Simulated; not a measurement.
# AlSiH3SO: results and run times by method

AlSiH3SO has 7 atoms, and is taken here as neutral and with spin multiplicity 1. A run at the CCSD(T)/def2-TZVPP level (199 basis functions) took 52 s, on 2 threads of an Arm Neoverse V2. Every run below took under a minute.

Neighbour distances include: Si–S 2.17 Å, Si–O 1.63 Å, Al–O 1.70 Å, S–H 1.34 Å. Single points, run with an electronic-structure code. Settings: def2-TZVPP (199 functions). Hardware for each run: 2 threads of an Arm Neoverse V2.
- PBE-D4: 2.4 s; energy −1006.76285 hartree
- r²SCAN-D4: 5.5 s; energy −1007.17888 hartree
- B3LYP-D4: 3.1 s; energy −1007.37422 hartree
- PBE0-D4: 3.6 s; energy −1006.84192 hartree, HOMO–LUMO gap 5.01 eV
- ωB97M-V: 11 s; energy −1007.22153 hartree
- CCSD(T) (16 frozen orbitals): 52 s; energy −1005.81405 hartree, correlation energy −0.65547 hartree

With matching settings and hardware, r²SCAN-D4 took about 2.3 times as long as PBE-D4, ωB97M-V about 4.7 times and CCSD(T) about 22 times.

The CCSD(T) run was launched with `dft run in.yaml --threads 2 --pin off --events-out ev --progress --plain --max-ram 4352MiB`.

Each time is the wall time of a single run on a shared host, where other jobs can slow it. The program was a development build of December 2026, and later builds may differ in speed. Unless noted, its times include a search for a lower state from other starts. Results belong to these settings; their convergence is not shown here.
